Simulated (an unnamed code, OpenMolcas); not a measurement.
How long does full CI take for SiH2F?

SiH2F (SMILES F[SiH2]) has 4 atoms, and is taken here as neutral and with spin multiplicity 4, which need not be its ground state. A run at the full CI/STO-3G level (16 basis functions) needed 0.32 s in the unnamed code, on 1 thread of an Arm Neoverse V1.

Neighbour distances: Si–F 1.62 Å, Si–H 1.45 Å. Single points, computed with the unnamed code. Settings: STO-3G (16 functions); unrestricted. Hardware for each run: 1 thread of an Arm Neoverse V1.

Method    Energy (hartree)  Correlation energy (hartree)  Wall time  Notes
BLYP      −385.20564        –                             2.0 s
PBE       −385.01312        –                             1.9 s
r²SCAN    −385.22654        –                             3.9 s
HF        −384.39829        –                             0.16 s
B3LYP     −385.26941        –                             1.7 s
HSE06     −385.06567        –                             2.1 s
ωB97M-V   −385.28544        –                             19 s
B2PLYP    −385.01681        –                             2.0 s      6 frozen orbitals
MP2       −384.42289        −0.02460                      0.16 s     6 frozen orbitals
RPA@PBE   −384.47695        −0.14162                      2.8 s      6 frozen orbitals
CCSD(T)   −384.43911        −0.04082                      0.26 s     6 frozen orbitals
CCSDT     −384.43944        −0.04115                      0.54 s     6 frozen orbitals
CCSDT(Q)  −384.43945        −0.04116                      0.70 s     6 frozen orbitals
CCSDTQ    −384.43946        −0.04117                      25 s       6 frozen orbitals
full CI   −384.43945        –                             0.32 s     6 frozen orbitals

No ratio to PBE is drawn for the higher levels, because of different settings or searches for a lower state. CCSDTQ lies 0.35 millihartree below CCSD(T).

The geometry is the same as above. Single points, computed with OpenMolcas 26.06. Settings: STO-3G (16 functions); unrestricted. Each one ran with 1 thread of an Arm Neoverse V2.

Method  Energy (hartree)  Dipole (D)
PBE     −385.01312        0.95
r²SCAN  −385.22657        1.09
HF      −384.39829        2.13
PBE0    −385.07554        1.31

The full CI run was launched with:
    dft run in.yaml --threads 1 --pin off --max-ram 2610MiB --events-out events.jsonl --progress --plain --runs-dir runs

Times are wall-clock times, each measured once on a host shared with other jobs, which makes it rough. The unnamed code was a development build of December 2026, and later builds may differ in speed. Unless noted, its times include a search for a lower state from other starts. The results hold for the settings shown, and need not be converged.
